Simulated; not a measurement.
# The cost of calculations on C2H7B2

C2H7B2 has 11 atoms, and is taken here with a charge of +1 and with spin multiplicity 1. A run at the r²SCAN-D4/def2-SVP level (91 basis functions) needed 1.6 s, on 2 threads of an Arm Neoverse V1.

Neighbour distances include: C–C 1.57 Å, B–C 1.54 to 1.99 Å, B–B 1.81 Å, C–H 1.09 Å. Single points, computed with an electronic-structure code. Hardware for each run: 2 threads of an Arm Neoverse V1.

| Method | Basis | Energy (hartree) | Wall time | Notes |
| --- | --- | --- | --- | --- |
| r²SCAN-D4 | def2-SVP (91 functions) | −129.57519 | 1.6 s | no search from other starts |
| HF | STO-3G (27 functions) | −127.29462 | 0.12 s |  |

No cost ratio is given, since the runs differ in settings.

The r²SCAN-D4/def2-SVP run was launched with `dft run input.yaml --threads 2 --pin off --max-ram 4350MiB --events-out events.jsonl --progress --plain --runs-dir runs`.

Times are wall-clock times, each measured once on a shared host, where other jobs can slow it. The program was a development build of December 2026, and later builds may differ in speed. Unless noted, its times include a search for a lower state from other starts. Results belong to these settings; their convergence is not shown here.
